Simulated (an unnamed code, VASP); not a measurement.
# Cd2SiS4 at 2 levels of theory: results, times and hardware

The system is a crystal of composition Cd2SiS4. A relaxation of cell and atoms at the r²SCAN+rVV10 level (7 atoms, 4×4×6 k mesh) needed 53 min in VASP, with 1 MPI rank on an AMD EPYC (Zen 5).

Starting cell: 7 atoms, space group P-42m, edges of 5.783, 5.783 and 4.865 Å, angles of 90°, 23.24 Å³ per atom. Relaxation of cell and atoms, computed with VASP 6.6.1. Settings: plane waves to 550 eV with PAW (Cd, S, Si); a 4×4×6 k mesh; no spin polarisation. r²SCAN+rVV10 took 53 min with 1 MPI rank on an AMD EPYC (Zen 5). Result: relaxed volume 23.59 Å³/atom, gap 2.56 eV.

The time of r²SCAN+rVV10 includes a first relaxation with PBE, which took 8.4 min.

Starting cell: 7 atoms, space group P-42m, edges of 5.627, 5.627 and 5.700 Å, angles of 90°, 25.79 Å³ per atom. Relaxation of cell and atoms, run with the unnamed code. Settings: plane waves to 420 eV with PAW; a 4×4×4 k mesh; no spin polarisation; PBEsol. Result: relaxed volume 27.11 Å³/atom, gap 1.75 eV.

Each step of the r²SCAN+rVV10 run was launched with `mpirun -np 1 vasp_std > vasp.out`.

Times are wall-clock times, each measured once on a host shared with other jobs, which makes it rough. The unnamed code was a development build of December 2026. Gaps are read on the k mesh, which can miss the band edges. The results hold for the settings shown, and need not be converged.
